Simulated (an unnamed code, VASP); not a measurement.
# Li2SiS3 at 2 levels of theory: results, times and hardware

The system is a crystal of composition Li2SiS3. A relaxation of cell and atoms at the r²SCAN+rVV10 level (6 atoms, 8×8×8 k mesh) finished in 2.2 min in the unnamed code, on 2 threads of an Arm Neoverse V2.

Starting cell: 6 atoms, space group Immm, edges of 7.250 Å, angles of 151.4°, 142.9° and 47.5°, 18.26 Å³ per atom. Relaxation of cell and atoms, run with the unnamed code. Settings: plane waves to 500 eV with PAW; an 8×8×8 k mesh; no spin polarisation. r²SCAN+rVV10 took 2.2 min on 2 threads of an Arm Neoverse V2. Result: relaxed volume 18.84 Å³/atom, gap 0.01 eV.

The cell is the same as at the start above. Single point with forces and stress, computed with VASP 6.6.1. Settings: plane waves to 750 eV with PAW (Li_sv, S, Si); an 8×8×8 k mesh; no spin polarisation; PBEsol. Result: no gap, pressure 0.0 GPa, largest force 0.021 eV/Å.

The r²SCAN+rVV10 run was launched with `dft run input.yaml --threads 2 --pin off --max-ram 2211MiB --backend cpu --events-out ev --progress --plain --runs-dir out`.

Times are wall-clock times, each measured once on a host shared with other jobs, which makes it rough. The times of the unnamed code are those of a development build of December 2026. Gaps are read on the k mesh, which can miss the band edges. Results belong to these settings; their convergence is not shown here.
